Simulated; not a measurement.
# What PBE and HSE06 cost for W31InS63

The system is a supercell of composition W31InS63 with a charge of −1 per cell. A run at the HSE06 level (95 atoms, 1×1×1 shifted k mesh) took 1.8 min, on one NVIDIA H100 GPU and 4 threads of an AMD EPYC 7R13 (Zen 3), building on an earlier run. Every run below took under five minutes.

Cell: 95 atoms, edges of 12.508, 12.508 and 12.165 Å, angles of 90°, 90° and 120°, 17.35 Å³ per atom. Single points with forces, run with an electronic-structure code. Settings: spin-polarised; total moment held. Each one ran with one NVIDIA H100 GPU and 4 threads of an AMD EPYC 7R13 (Zen 3).
- PBE (plane waves to 420 eV with PAW (an earlier set); 2×2×2 shifted mesh; started from an earlier run; also populations, field gradients and analysis of states): 46 s; gap 0.08 eV, largest force 0.092 eV/Å, net moment 2.00 μB
- r²SCAN (plane waves to 500 eV with PAW (an earlier set); 1×1×1 shifted mesh): 6.9 s; gap 0.34 eV, largest force 0.305 eV/Å, net moment 2.00 μB
- HSE06 (plane waves to 420 eV with PAW (an earlier set); 1×1×1 shifted mesh; started from an earlier run; also populations, field gradients and analysis of states): 1.8 min; largest force 0.531 eV/Å

No ratio to PBE is drawn for r²SCAN or HSE06, since the runs differ in settings. At one k point in this cell, the results of HSE06 may be off.

Each time is the wall time of a single run on a shared host, where other jobs can slow it. Other jobs may have used the GPU too. The times of the program are those of a development build of December 2026. With spin, its times can include a search for a lower state. Gaps lie between the cell's highest filled and lowest empty level on the k mesh. Results belong to these settings; their convergence is not shown here.
